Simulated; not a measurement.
# What r²SCAN and PBE0 cost for BSiNH6

BSiNH6 (SMILES BN[SiH3]) has 9 atoms, and is taken here as neutral and with spin multiplicity 3, which need not be its ground state. A run at the PBE0/def2-TZVPD level (171 basis functions) took 59 s, on 1 thread of an Intel Xeon at 2.5 GHz (Skylake/Cascade Lake). Every run below took under five minutes.

Neighbour distances include: Si–N 1.76 Å, B–N 1.41 Å, Si–H 1.49 Å, N–H 1.02 Å. Single point, run with an electronic-structure code. Settings: def2-TZVPD (171 functions); unrestricted. PBE0 took 59 s on 1 thread of an Intel Xeon at 2.5 GHz (Skylake/Cascade Lake). Result: energy −372.33458 hartree.

Another geometry was used too. Neighbour distances include: Si–N 1.74 Å, B–N 1.39 Å, Si–H 1.46 to 1.47 Å, N–H 1.01 Å. Single point, computed with an electronic-structure code. Settings: def2-SVP (76 functions); unrestricted; no search from other starts. r²SCAN-D4 took 11 s on 1 thread of an Intel Xeon at 2.5 GHz (Skylake/Cascade Lake). Result: energy −372.28538 hartree.

The PBE0/def2-TZVPD run was launched with `dft run input.yaml --threads 1 --pin off --max-ram 2610MiB --events-out events.jsonl --progress --plain --runs-dir runs`.

Each time is the wall time of a single run on a host shared with other jobs, which makes it rough. The program was a development build of December 2026, and later builds may differ in speed. Unless noted, its times include a search for a lower state from other starts. The results hold for the settings shown, and need not be converged.
